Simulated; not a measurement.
# How long does B3LYP take for ZrH2OF4?

ZrH2OF4 has 8 atoms, and is taken here as neutral and with spin multiplicity 1. A geometry optimisation at the B3LYP-D4/def2-SVP level (111 basis functions) needed 46 s, on 2 threads of an Arm Neoverse V1. Every run below took under a minute.

Neighbour distances at the start: Zr–F 1.90 to 1.96 Å, O–H 0.97 to 0.99 Å. No bond of normal length joins ZrF4 and H2O, which come within 2.12 Å. Geometry optimisation, run with an electronic-structure code. Settings: def2-SVP (111 functions); core potential. B3LYP-D4 took 46 s on 2 threads of an Arm Neoverse V1. Result: energy −522.87524 hartree, dipole 5.14 D.

Neighbour distances at the start: Zr–F 1.89 to 1.95 Å, O–H 0.95 to 0.97 Å. No bond of normal length joins ZrF4 and H2O, which come within 2.13 Å. Geometry optimisation, computed with an electronic-structure code. Settings: def2-SVP (111 functions); core potential. HF took 20 s on 2 threads of an AMD EPYC 7R43 (Zen 3). Result: energy −520.29801 hartree, dipole 5.85 D.

The B3LYP-D4 run was launched with `dft run input.yaml --threads 2 --pin off --max-ram 3072MiB --backend cpu --events-out ev --progress --plain --runs-dir out`.

Times are wall-clock times, each measured once on a shared host, where other jobs can slow it. The times of the program are those of a development build of December 2026. Unless noted, its times include a search for a lower state from other starts. Results belong to these settings; their convergence is not shown here.
